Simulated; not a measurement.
# The cost of calculations on GeSi2HF

GeSi2HF (SMILES F[Si+]=[Si]=[GeH]) has 5 atoms, and is taken here with a charge of +1 and with spin multiplicity 2. A run at the r²SCAN-D4/def2-SVP level (87 basis functions) finished in 3.6 s, on 2 threads of an Intel Xeon at 2.7 GHz.

Neighbour distances: Ge–Si 2.46 Å, Si–Si 2.34 Å, Si–F 1.63 Å, Ge–H 1.63 Å. Single points, computed with an electronic-structure code. Settings: unrestricted. Each one ran with 2 threads of an Intel Xeon at 2.7 GHz.
- r²SCAN-D4 (def2-SVP, 87 functions; no search from other starts): 3.6 s; energy −2755.45375 hartree
- HF (STO-3G, 42 functions): 3.3 s; energy −2721.30558 hartree

No ratio is drawn from the two times, since the runs differ in settings. ⟨S²⟩ of the unrestricted determinant reaches 0.96, against 0.75 for a pure spin state.

The r²SCAN-D4/def2-SVP run was launched with `dft run input.yaml --threads 2 --pin off --max-ram 4350MiB --events-out events.jsonl --progress --plain --runs-dir runs`.

Each time is the wall time of a single run on a host shared with other jobs, which makes it rough. The times of the program are those of a development build of December 2026. Unless noted, its times include a search for a lower state from other starts. The results hold for the settings shown, and need not be converged.
